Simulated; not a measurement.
# How long does PBE0 take for WO4?

WO4 (SMILES [O][W]([O])(=[O])=[O]) has 5 atoms, and is taken here as neutral and with spin multiplicity 3, which need not be its ground state. A run at the PBE0-D4/def2-SVPD level (127 basis functions) took 8.2 s, on 4 threads of an Intel Xeon Platinum 8375C (Ice Lake).

Neighbour distances: W–O 1.71 to 1.88 Å. Single points, computed with an electronic-structure code. Settings: unrestricted; core potential. Each one ran with 4 threads of an Intel Xeon Platinum 8375C (Ice Lake).

| Method | Basis | Energy (hartree) | Wall time | Notes |
| --- | --- | --- | --- | --- |
| LDA | def2-TZVPPD | −365.94551 | 22 s |  |
| PBE-D4 | def2-TZVPPD | −367.93018 | 20 s |  |
| r²SCAN-D4 | def2-TZVPPD | −368.07664 | 30 s |  |
| B3LYP-D4 | def2-TZVPPD | −368.18725 | 17 s |  |
| PBE0-D4 | def2-SVPD (127 functions) | −367.45188 | 8.2 s |  |
| ωB97M-V | def2-TZVPPD | −367.97713 | 40 s |  |
| B2PLYP | def2-TZVPPD | −367.86939 | 32 s | 4 frozen orbitals |

No ratio to PBE-D4/def2-TZVPPD is drawn for the higher levels, because of different settings or searches for a lower state.

The PBE0-D4/def2-SVPD run was launched with `dft run input.yaml --threads 4 --pin off --max-ram 10240MiB --backend cpu --events-out ev --progress --plain --runs-dir out`.

Each time is the wall time of a single run on a shared host, where other jobs can slow it. The times of the program are those of a development build of December 2026. Unless noted, its times include a search for a lower state from other starts. Results belong to these settings; their convergence is not shown here.
